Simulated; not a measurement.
# How long does HSE06 take for Cd15InTe16?

The system is a supercell of composition Cd15InTe16 with a charge of −1 per cell. A run at the HSE06 level (32 atoms, 1×1×1 shifted k mesh) needed 22 s, on one NVIDIA H100 GPU and 2 threads of an AMD EPYC 7R13 (Zen 3), building on an earlier run. Every run below took under a minute.

Cell: 32 atoms, edges of 11.356 Å, angles of 109.5°, 35.23 Å³ per atom. Single points with forces, computed with an electronic-structure code. Settings: a 1×1×1 shifted k mesh; no spin polarisation. Hardware for each run: one NVIDIA H100 GPU and 2 threads of an AMD EPYC 7R13 (Zen 3).

| Method | Basis | Gap (eV) | Largest force (eV/Å) | Wall time | Notes |
| --- | --- | --- | --- | --- | --- |
| LDA | PAW (an earlier set), 420 eV | 0.68 | 0.050 | 5.4 s |  |
| PBE | PAW (an earlier set), 550 eV | 0.73 | 0.004 | 5.4 s |  |
| r²SCAN | PAW (an earlier set), 500 eV | 0.88 | 0.123 | 6.4 s |  |
| HSE06 | PAW (an earlier set), 420 eV | 1.21 | 0.188 | 22 s | started from an earlier run; also populations and analysis of states |

No ratio to PBE is drawn for r²SCAN or HSE06, since the runs differ in settings. From LDA to HSE06 the gap goes from 0.68 to 1.21 eV.

Each time is the wall time of a single run on a shared host, where other jobs can slow it. Other jobs may have used the GPU too. The times of the program are those of a development build of December 2026. Gaps lie between the cell's highest filled and lowest empty level on the k mesh. The results hold for the settings shown, and need not be converged.
